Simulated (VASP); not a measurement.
# NiO2: results and run times by method

The system is a periodic cell of composition NiO2. A run at the r²SCAN level (3 atoms, 3×3×3 k mesh) needed 44 s in VASP, with 1 MPI rank on an Intel Xeon Platinum 8481C (Sapphire Rapids).

Cell: 3 atoms, edges of 2.806, 2.806 and 4.527 Å, angles of 90°, 90° and 120°, 10.29 Å³ per atom. Single points with forces and stress, computed with VASP 6.6.1. Settings: no spin polarisation. Each one ran with 1 MPI rank on an Intel Xeon Platinum 8481C (Sapphire Rapids).
- r²SCAN (plane waves to 660 eV with PAW (Ni, O); 3×3×3 mesh; also fields on a grid): 44 s; gap 1.49 eV, pressure −6.8 GPa, largest force 0.752 eV/Å
- HF (plane waves to 520 eV with PAW (Ni, O); 2×2×2 mesh): 2.1 min; gap 12.02 eV, pressure −33.1 GPa, largest force 3.354 eV/Å

No cost ratio is given, since the runs differ in settings. The forces show that the atoms are well away from equilibrium. The times of r²SCAN and HF include a first step with PBE, which took 9.2 s and 8.7 s.

Each step of the r²SCAN run was launched with `mpirun -np 1 vasp_std > vasp.out`.

Each time is the wall time of a single run on a shared host, where other jobs can slow it. Gaps are read on the k mesh, which can miss the band edges. The 2×2×2 and 3×3×3 meshes are coarse, and a denser one would cost more. The results hold for the settings shown, and need not be converged.
